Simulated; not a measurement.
# C3H9FO3Ti: results and run times by method

C3H9FO3Ti has 17 atoms, and is taken here as neutral and with spin multiplicity 1. A run at the CCSD(T)/def2-TZVPP level finished in 36 s, on one NVIDIA H100 GPU and 2 threads of an AMD EPYC 7R13 (Zen 3). Every run below took under a minute.

Neighbour distances: Ti–F 1.77 Å, Ti–O 1.76 Å, C–O 1.38 Å, C–H 1.10 Å. Single points, computed with an electronic-structure code. Settings: def2-TZVPP.

| Method | Energy (hartree) | Dipole (D) | Wall time | Hardware | Notes |
| --- | --- | --- | --- | --- | --- |
| LDA | −1289.74811 | 3.51 | 5.8 s | 8 threads, Intel Xeon at 2.5 GHz (Skylake/Cascade Lake) | also forces |
| PBE-D4 | −1294.43750 | 3.32 | 7.3 s | 8 threads, Intel Xeon at 2.5 GHz (Skylake/Cascade Lake) | also forces |
| B97M-V | −1294.81409 | 3.27 | 23 s | 8 threads, Intel Xeon at 2.5 GHz (Skylake/Cascade Lake) | also forces |
| r²SCAN-D4 | −1294.88979 | 3.36 | 11 s | 8 threads, Intel Xeon at 2.5 GHz (Skylake/Cascade Lake) | also forces |
| B3LYP-D4 | −1295.17802 | 3.41 | 16 s | 8 threads, Intel Xeon at 2.5 GHz (Skylake/Cascade Lake) | also forces |
| PBE0-D4 | −1294.44703 | 3.39 | 16 s | 8 threads, Intel Xeon at 2.5 GHz (Skylake/Cascade Lake) | also forces |
| ωB97M-V | −1294.89672 | 3.33 | 33 s | 8 threads, Intel Xeon at 2.5 GHz (Skylake/Cascade Lake) | also forces |
| B2PLYP | −1294.65839 | – | 24 s | 8 threads, Intel Xeon at 2.5 GHz (Skylake/Cascade Lake) |  |
| MP2 | −1293.58794 | – | 20 s | 8 threads, Intel Xeon at 2.5 GHz (Skylake/Cascade Lake) |  |
| CCSD(T) | −1293.70584 | – | 36 s | 1 × NVIDIA H100 + 2 threads, AMD EPYC 7R13 (Zen 3) |  |

At the same numerical settings on the same kind of machine, r²SCAN-D4 took about 1.5 times as long as PBE-D4, and ωB97M-V about 4.4 times. No ratio to PBE-D4 is drawn for B2PLYP, MP2 or CCSD(T), since the runs differ in hardware or settings.

The MP2 run was launched with `dft run input.yaml --threads 8 --pin off --max-ram 18432MiB --backend cpu --events-out ev --progress --plain --runs-dir out`.

Each time is the wall time of a single run on a shared host, where other jobs can slow it. Other jobs may have used the GPU too. The times of the program are those of a development build of December 2026. Unless noted, its times include a search for a lower state from other starts. The results hold for the settings shown, and need not be converged.
